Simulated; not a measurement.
# Cs2Hg3S4 at 3 levels of theory: results, times and hardware

The system is a crystal of composition Cs2Hg3S4. A run at the HSE06 level (18 atoms, 2×2×2 k mesh) needed 3.7 min, on 6 threads of an Intel Xeon 6975P-C (Granite Rapids).

Cell: 18 atoms, space group Ibam, edges of 9.876 Å, angles of 142.6°, 106.8° and 85.2°, 30.12 Å³ per atom. Single points with forces, stress, DOS, Bader charges, populations and fields on a grid, run with an electronic-structure code. Settings: no spin polarisation. Hardware for each run: 6 threads of an Intel Xeon 6975P-C (Granite Rapids).

| Method | Basis | k mesh | Gap (eV) | Pressure (GPa) | Largest force (eV/Å) | Wall time | Notes |
| --- | --- | --- | --- | --- | --- | --- | --- |
| r²SCAN | PAW (an earlier set), 500 eV | 4×4×4 | 2.27 | 0.0 | 0.002 | 72 s | also bands on a path |
| HSE06 | PAW (an earlier set), 420 eV | 2×2×2 | 2.86 | 0.2 | 0.119 | 3.7 min | also bands on a path |
| PBE0 | PAW (an earlier set), 420 eV | 2×2×2 | 3.55 | 0.1 | 0.125 | 90 s |  |

No ratio to r²SCAN is drawn for HSE06 or PBE0, since the runs differ in settings.

Starting cell: 18 atoms, space group Ibam, edges of 9.776 Å, angles of 142.5°, 107.2° and 84.9°, 29.19 Å³ per atom. Relaxation of cell and atoms, computed with an electronic-structure code. Settings: plane waves to 500 eV with PAW (an earlier set); a 4×4×4 k mesh; no spin polarisation. r²SCAN took 96 s on 6 threads of an Intel Xeon 6975P-C (Granite Rapids). Result: relaxed volume 30.12 Å³/atom, gap 2.27 eV.

The HSE06 run was launched with `dft run input.yaml --threads 6 --pin off --max-ram 14336MiB --backend cpu --events-out ev --progress --plain --runs-dir out`.

Times are wall-clock times, each measured once on a host shared with other jobs, which makes it rough. The times of the program are those of a development build of December 2026. Gaps are read on the k mesh, which can miss the band edges. Results belong to these settings; their convergence is not shown here.
